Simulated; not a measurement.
# Timings for ZnBSiN: r²SCAN, CCSD(T) and more

ZnBSiN has 4 atoms, and is taken here as neutral and with spin multiplicity 1. A run at the CCSD(T)/def2-TZVP level (147 basis functions) took 1.7 min, on 1 thread of an Arm Neoverse V2. Every run below took under five minutes.

Neighbour distances: Zn–B 2.32 Å, Si–N 1.60 Å, B–N 1.36 Å. Single points, computed with an electronic-structure code. Each one ran with 1 thread of an Arm Neoverse V2.

| Method | Basis | Energy (hartree) | Correlation energy (hartree) | HOMO–LUMO gap (eV) | Dipole (D) | Wall time | Notes |
| --- | --- | --- | --- | --- | --- | --- | --- |
| PBE0 | def2-TZVPD (168 functions) | −2147.98151 | – | 1.82 | 3.74 | 11 s | also forces |
| CCSD(T) | def2-TZVP (147 functions) | −2146.84037 | −1.00680 | – | – | 1.7 min | 12 frozen orbitals |

No cost ratio is given, since the runs differ in settings.

Another geometry was used too. Neighbour distances: Zn–B 2.06 Å, Si–N 1.64 Å, B–N 1.33 Å. Single point, run with an electronic-structure code. Settings: def2-SVP (77 functions); no search from other starts. r²SCAN-D4 took 2.9 s on 1 thread of an Arm Neoverse V2. Result: energy −2147.90350 hartree, HOMO–LUMO gap 0.63 eV.

The CCSD(T)/def2-TZVP run was launched with `dft run input.yaml --threads 1 --pin off --max-ram 2610MiB --events-out events.jsonl --progress --plain --runs-dir runs`.

Each time is the wall time of a single run on a host shared with other jobs, which makes it rough. The program was a development build of December 2026, and later builds may differ in speed. Unless noted, its times include a search for a lower state from other starts. Results belong to these settings; their convergence is not shown here.
